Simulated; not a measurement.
# CeCl6 at 3 levels of theory: results, times and hardware

CeCl6 has 7 atoms, and is taken here with a charge of −2 and with spin multiplicity 3, which need not be its ground state. A run at the PBE-QIDH/def2-TZVP level (315 basis functions) took 5.0 min, on 4 threads of an Arm Neoverse V1, building on an earlier run.

Neighbour distances: Ce–Cl 2.83 Å. Single points, computed with an electronic-structure code. Settings: def2-TZVP (315 functions); unrestricted; no search from other starts; core potential. Each run used 4 threads of an Arm Neoverse V1.

| Method | Energy (hartree) | Wall time | Notes |
| --- | --- | --- | --- |
| PBE-D4 | −3235.63165 | 50 s | started from an earlier run |
| PBE0-D4 | −3235.81888 | 21 min |  |
| PBE-QIDH | −3235.12492 | 5.0 min | 34 frozen orbitals; started from an earlier run |

No ratio to PBE-D4 is drawn for PBE0-D4 or PBE-QIDH, because of different settings or a start from an earlier run. The highest filled level lies above zero in at least one run, where the extra charge is then held only by the finite basis.

The PBE-QIDH run was launched with `dft run in.yaml --threads 4 --pin off --events-out ev --progress --plain --max-ram 6963MiB`.

Each time is the wall time of a single run on a shared host, where other jobs can slow it. The times of the program are those of a development build of December 2026. The results hold for the settings shown, and need not be converged.
